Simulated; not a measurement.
# C2H7BOSi: results and run times by method

C2H7BOSi (SMILES B1CC[SiH2]O1) has 12 atoms, and is taken here as neutral and with spin multiplicity 3, which need not be its ground state. A run at the PBE0/def2-TZVPD level (257 basis functions) took 20 s, on 2 threads of an Intel Xeon at 2.7 GHz.

Neighbour distances include: Si–O 1.73 Å, Si–C 1.90 Å, B–O 1.37 Å, C–C 1.56 Å. Single point, computed with an electronic-structure code. Settings: def2-TZVPD (257 functions); unrestricted. PBE0 took 20 s on 2 threads of an Intel Xeon at 2.7 GHz. Result: energy −469.60537 hartree.

Another geometry was used too. Neighbour distances include: Si–O 1.65 Å, Si–C 1.91 Å, B–O 1.34 Å, C–C 1.55 Å. Single point, run with an electronic-structure code. Settings: def2-SVP (109 functions); unrestricted; no search from other starts. r²SCAN-D4 took 3.9 s on 2 threads of an Intel Xeon at 2.7 GHz. Result: energy −469.50256 hartree.

The PBE0/def2-TZVPD run was launched with `dft run input.yaml --threads 2 --pin off --max-ram 4350MiB --events-out events.jsonl --progress --plain --runs-dir runs`.

Times are wall-clock times, each measured once on a shared host, where other jobs can slow it. The program was a development build of December 2026, and later builds may differ in speed. Unless noted, its times include a search for a lower state from other starts. The results hold for the settings shown, and need not be converged.
